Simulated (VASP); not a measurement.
# The cost of calculations on DyTe

The system is a crystal of composition DyTe. A run at the r²SCAN level (2 atoms, 10×10×10 k mesh) took 15 min in VASP, with 1 MPI rank on an Intel Xeon.

Cell: 2 atoms, space group Pm-3m, edges of 3.874 Å, angles of 90°, 29.08 Å³ per atom. Single points with populations, run with VASP 6.6.1. Settings: spin-polarised. Each one ran with 1 MPI rank on an Intel Xeon.
- PBE (plane waves to 600 eV with PAW (Dy, Te); 6×6×6 mesh): 88 s; no gap, pressure −0.5 GPa, net moment 4.58 μB
- r²SCAN (plane waves to 800 eV with PAW (Dy, Te); 10×10×10 mesh): 15 min; no gap, pressure −0.9 GPa, net moment 5.00 μB

No cost ratio is given, since the runs differ in settings. The time of r²SCAN includes a first step with PBE, which took 4.9 min.

Each step of the r²SCAN run was launched with `mpirun -np 1 vasp_std > vasp.out`.

Times are wall-clock times, each measured once on a host shared with other jobs, which makes it rough. Some runs may not have reached the lowest state. The results hold for the settings shown, and need not be converged.
